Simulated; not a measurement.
# What HF and r²SCAN cost for GaPNH4F

GaPNH4F (SMILES N[PH][GaH][F]) has 8 atoms, and is taken here as neutral and with spin multiplicity 1. A run at the r²SCAN-D4/def2-SVP level (98 basis functions) needed 1.5 s, on 2 threads of an Arm Neoverse V2. Every run below took under ten seconds.

Neighbour distances include: Ga–P 2.38 Å, Ga–F 1.78 Å, P–N 1.72 Å, Ga–H 1.59 Å. Single points, run with an electronic-structure code. Each run used 2 threads of an Arm Neoverse V2.
- r²SCAN-D4 (def2-SVP, 98 functions; no search from other starts): 1.5 s; energy −2422.66034 hartree
- HF (STO-3G, 41 functions): 0.20 s; energy −2391.87862 hartree

No cost ratio is given, since the runs differ in settings.

The r²SCAN-D4/def2-SVP run was launched with `dft run input.yaml --threads 2 --pin off --max-ram 4350MiB --events-out events.jsonl --progress --plain --runs-dir runs`.

Times are wall-clock times, each measured once on a host shared with other jobs, which makes it rough. The program was a development build of December 2026, and later builds may differ in speed. Unless noted, its times include a search for a lower state from other starts. Results belong to these settings; their convergence is not shown here.
